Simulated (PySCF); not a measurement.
# Timings for C7H18SSi: BLYP and PBE0

C7H18SSi (SMILES CCCCS[Si](C)(C)C) has 27 atoms, and is taken here as neutral and with spin multiplicity 1. A run at the PBE0/def2-SVP level (224 basis functions) finished in 17 s in PySCF, on 1 thread of an Arm Neoverse V2. Every run below took under a minute.

Neighbour distances include: Si–S 2.18 Å, C–S 1.83 Å, Si–C 1.90 to 1.91 Å, C–C 1.52 to 1.53 Å. Single point, computed with PySCF 2.14.0 (with in-house routines). Settings: def2-SVP (224 functions); density fitting. PBE0 took 17 s on 1 thread of an Arm Neoverse V2. Result: energy −964.31617 hartree, HOMO–LUMO gap 7.41 eV, dipole 1.78 D.

The geometry is the same as above. NMR calculation, run with PySCF 2.14.0 (with in-house routines). Settings: cc-pVDZ (224 functions); density fitting. BLYP took 42 s on 1 thread of an Arm Neoverse V2. Result: mean C shielding 172.3 ppm, mean H shielding 30.88 ppm, HOMO–LUMO gap 5.18 eV.

Times are wall-clock times, each measured once on a host shared with other jobs, which makes it rough. Results belong to these settings; their convergence is not shown here.
